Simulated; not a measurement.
AlHSeF: results and run times by method

AlHSeF (SMILES [F][AlH][Se]) has 4 atoms, and is taken here as neutral and with spin multiplicity 2. A geometry optimisation at the r²SCAN-D4/def2-TZVP level (122 basis functions) needed 1.7 min, on 1 thread of an Arm Neoverse V2.

Neighbour distances at the start: Al–Se 2.32 Å, Al–F 1.68 Å, Al–H 1.59 Å. Geometry optimisations, computed with an electronic-structure code. Settings: unrestricted.

Method     Basis                      Energy (hartree)  Dipole (D)  Wall time  Hardware
PBE-D4     def2-SVP (69 functions)    −2743.45951       1.02        16 s       1 thread, Arm Neoverse V2
r²SCAN-D4  def2-SVP (69 functions)    −2743.98258       1.04        50 s       1 thread, Arm Neoverse V2
r²SCAN-D4  def2-TZVP (122 functions)  −2744.48511       1.03        1.7 min    1 thread, Arm Neoverse V2
HF         def2-TZVP (122 functions)  −2741.94841       1.13        2.1 min    1 thread, Arm Neoverse N1

No ratio to PBE-D4/def2-SVP is drawn for r²SCAN-D4/def2-SVP or r²SCAN-D4/def2-TZVP, because of different settings or possibly different numbers of steps.

The r²SCAN-D4/def2-TZVP run was launched with:
    dft run input.yaml --threads 1 --pin off --max-ram 2560MiB --backend cpu --events-out ev --progress --plain --runs-dir out

Times are wall-clock times, each measured once on a shared host, where other jobs can slow it. The times of the program are those of a development build of December 2026. Unless noted, its times include a search for a lower state from other starts. The results hold for the settings shown, and need not be converged.
